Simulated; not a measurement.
# Timings for C3H6OSi: PBE and PBE0

C3H6OSi (SMILES C=C1[SiH2]C1O) has 11 atoms, and is taken here as neutral and with spin multiplicity 1. A geometry optimisation at the PBE0/def2-SVP level (104 basis functions) needed 27 s, on 2 threads of an AMD EPYC 9R14 (Zen 4).

Neighbour distances at the start include: Si–C 1.70 to 2.33 Å, C–O 1.51 Å, C–C 1.28 to 1.45 Å, Si–H 1.43 to 1.53 Å. Geometry optimisations, computed with an electronic-structure code. Settings: def2-SVP (104 functions).
- PBE-D4: 15 s on 4 threads of an Intel Xeon Platinum 8488C (Sapphire Rapids); energy −481.92484 hartree, dipole 2.44 D
- PBE0: 27 s on 2 threads of an AMD EPYC 9R14 (Zen 4); energy −481.96817 hartree, dipole 1.31 D

No ratio is drawn from the two times, since the runs differ in hardware and settings.

The PBE0 run was launched with `dft run input.yaml --threads 2 --pin off --max-ram 3072MiB --backend cpu --events-out ev --progress --plain --runs-dir out`.

Times are wall-clock times, each measured once on a shared host, where other jobs can slow it. The program was a development build of December 2026, and later builds may differ in speed. Unless noted, its times include a search for a lower state from other starts. Results belong to these settings; their convergence is not shown here.
